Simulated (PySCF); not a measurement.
# C6H12OS at 2 levels of theory: results, times and hardware

C6H12OS (SMILES CC1CC(C)S(=O)C1) has 20 atoms, and is taken here as neutral and with spin multiplicity 1. An NMR calculation at the PBE0/pcSseg-1 level (203 basis functions) took 95 s in PySCF, on 1 thread of an Intel Xeon at 2.5 GHz. Every run below took under five minutes.

Neighbour distances: S–O 1.51 Å, C–S 1.83 to 1.87 Å, C–C 1.52 to 1.53 Å, C–H 1.10 Å. TDDFT calculation with polarisability, run with PySCF 2.14.0 (with in-house routines). Settings: def2-SVPD (266 functions); density fitting; continuum solvent, chloroform. CAM-B3LYP (6 singlets) took 2.6 min on 1 thread of an Intel Xeon at 2.5 GHz. Result: lowest singlet excitation 5.92 eV, HOMO–LUMO gap 9.36 eV.

The geometry is the same as above. NMR calculation, computed with PySCF 2.14.0 (with in-house routines). Settings: pcSseg-1 (203 functions); density fitting; continuum solvent, chloroform. PBE0 took 95 s on 1 thread of an Intel Xeon at 2.5 GHz. Result: mean C shielding 141.6 ppm, mean H shielding 29.51 ppm, HOMO–LUMO gap 7.32 eV.

Each time is the wall time of a single run on a host shared with other jobs, which makes it rough. The results hold for the settings shown, and need not be converged.
